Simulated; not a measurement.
# CBF2Ga at 3 levels of theory: results, times and hardware

CBF2Ga (SMILES FB=[C](F)[Ga]) has 5 atoms, and is taken here as neutral and with spin multiplicity 1. A run at the CCSD(T)/def2-SVP level (88 basis functions) needed 11 s, on 1 thread of an Arm Neoverse V1.

Neighbour distances: Ga–C 2.06 Å, C–F 1.35 Å, B–F 1.29 Å, B–C 1.38 Å. Single points, run with an electronic-structure code. Each run used 1 thread of an Arm Neoverse V1.

| Method | Basis | Energy (hartree) | Correlation energy (hartree) | HOMO–LUMO gap (eV) | Dipole (D) | Wall time | Notes |
| --- | --- | --- | --- | --- | --- | --- | --- |
| PBE0 | def2-TZVPD (208 functions) | −2187.04330 | – | 4.10 | 1.14 | 14 s | also forces |
| MP2 | def2-TZVPP (172 functions) | −2185.67621 | −0.93328 | – | – | 6.9 s | 13 frozen orbitals |
| CCSD(T) | def2-SVP (88 functions) | −2184.96110 | −0.79174 | – | – | 11 s | 13 frozen orbitals |

No ratio to PBE0/def2-TZVPD is drawn for MP2/def2-TZVPP or CCSD(T)/def2-SVP, since the runs differ in settings.

The CCSD(T)/def2-SVP run was launched with `dft run input.yaml --threads 1 --pin off --max-ram 2610MiB --events-out events.jsonl --progress --plain --runs-dir runs`.

Each time is the wall time of a single run on a shared host, where other jobs can slow it. The program was a development build of December 2026, and later builds may differ in speed. Unless noted, its times include a search for a lower state from other starts. Results belong to these settings; their convergence is not shown here.
